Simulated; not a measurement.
The cost of calculations on CIr

CIr (SMILES [C]#[Ir]) has 2 atoms, and is taken here as neutral and with spin multiplicity 2. A run at the PBE0-D4/def2-SVP level (46 basis functions) finished in 1.1 s, on 2 threads of a virtual AMD Turin (Zen 5). Every run below took under ten seconds.

Neighbour distances: Ir–C 1.63 Å. Single points, computed with an electronic-structure code. Settings: unrestricted; core potential. Each run used 2 threads of a virtual AMD Turin (Zen 5).

Method     Basis                    Energy (hartree)  Wall time  Notes
LDA        def2-TZVPP               −141.84420        2.6 s
PBE-D4     def2-TZVPP               −142.35485        2.5 s
r²SCAN-D4  def2-TZVPP               −142.36642        5.8 s
B3LYP-D4   def2-TZVPP               −142.38345        1.7 s
PBE0-D4    def2-SVP (46 functions)  −142.22326        1.1 s
ωB97M-V    def2-TZVPP               −142.22598        7.5 s
B2PLYP     def2-TZVPP               −142.19365        3.6 s      1 frozen orbital

No ratio to PBE-D4/def2-TZVPP is drawn for the higher levels, because of different settings or searches for a lower state.

The PBE0-D4/def2-SVP run was launched with:
    dft run input.yaml --threads 2 --pin off --max-ram 5120MiB --backend cpu --events-out ev --progress --plain --runs-dir out

Each time is the wall time of a single run on a host shared with other jobs, which makes it rough. The program was a development build of December 2026, and later builds may differ in speed. Unless noted, its times include a search for a lower state from other starts. The results hold for the settings shown, and need not be converged.
